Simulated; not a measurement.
K8 at 2 levels of theory: results, times and hardware

K8 has 8 atoms, and is taken here with a charge of +1 and with spin multiplicity 2. A run at the PBE0/def2-TZVP level (264 basis functions) finished in 2.5 min, on 4 threads of an Arm Neoverse V2, building on an earlier run. Every run below took under five minutes.

Neighbour distances: K–K 4.41 to 4.76 Å. Single points, run with an electronic-structure code. Settings: def2-TZVP (264 functions); unrestricted; no search from other starts; started from an earlier run. Each one ran with 4 threads of an Arm Neoverse V2.

Method  Energy (hartree)  Wall time  Notes
PBE     −4797.55562       24 s       also forces
PBE0    −4797.93206       2.5 min

No ratio is drawn from the two times, since the runs differ in settings.

The PBE0 run was launched with:
    dft run in.yaml --threads 4 --pin off --events-out ev --progress --plain --max-ram 4787MiB

Each time is the wall time of a single run on a host shared with other jobs, which makes it rough. The times of the program are those of a development build of December 2026. The results hold for the settings shown, and need not be converged.
